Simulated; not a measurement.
# C2HBF: results and run times by method

C2HBF has 5 atoms, and is taken here with a charge of +1 and with spin multiplicity 1. A run at the CCSD(T)/def2-TZVPP level (138 basis functions) took 3.6 s, on 2 threads of an Intel Xeon 6975P-C (Granite Rapids).

Neighbour distances: B–F 1.23 Å, C–C 1.21 Å, B–C 1.42 Å, C–H 1.08 Å. Single points, computed with an electronic-structure code. Settings: def2-TZVPP (138 functions). Each one ran with 2 threads of an Intel Xeon 6975P-C (Granite Rapids).
- PBE-D4: 0.50 s; energy −201.00399 hartree
- r²SCAN-D4: 0.85 s; energy −201.13107 hartree
- B3LYP-D4: 0.75 s; energy −201.24632 hartree
- PBE0-D4: 0.65 s; energy −201.00597 hartree, HOMO–LUMO gap 7.05 eV
- ωB97M-V: 1.6 s; energy −201.17751 hartree
- CCSD(T) (4 frozen orbitals): 3.6 s; energy −200.84869 hartree, correlation energy −0.64226 hartree

On like hardware and at like settings, CCSD(T) took about 2.3 times as long as ωB97M-V.

The CCSD(T) run was launched with `dft run in.yaml --threads 2 --pin off --events-out ev --progress --plain --max-ram 4352MiB`.

Each time is the wall time of a single run on a shared host, where other jobs can slow it. The program was a development build of December 2026, and later builds may differ in speed. Unless noted, its times include a search for a lower state from other starts. The results hold for the settings shown, and need not be converged.
